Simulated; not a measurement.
# BaCuP: results and run times by method

The system is a crystal of composition BaCuP. A relaxation of cell and atoms at the r²SCAN level (6 atoms, 12×12×4 k mesh) needed 3.6 min, on 1 thread of an Arm Neoverse V1. Every run below took under five minutes.

Starting cell: 6 atoms, space group P6_3/mmc, edges of 4.198, 4.198 and 9.251 Å, angles of 90°, 90° and 120°, 23.53 Å³ per atom. Relaxations of cell and atoms, computed with an electronic-structure code. Settings: a 12×12×4 k mesh; no spin polarisation. Each one ran with 1 thread of an Arm Neoverse V1.

| Method | Basis | Relaxed volume (Å³/atom) | Gap (eV) | Wall time |
| --- | --- | --- | --- | --- |
| PBE | PAW, 420 eV | 23.58 | none | 95 s |
| r²SCAN | PAW, 500 eV | 23.34 | none | 3.6 min |

No ratio is drawn from the two times, since the runs differ in settings.

The r²SCAN run was launched with `dft run input.yaml --threads 1 --pin off --max-ram 2560MiB --backend cpu --events-out ev --progress --plain --runs-dir out`.

Each time is the wall time of a single run on a host shared with other jobs, which makes it rough. The program was a development build of December 2026, and later builds may differ in speed. Results belong to these settings; their convergence is not shown here.
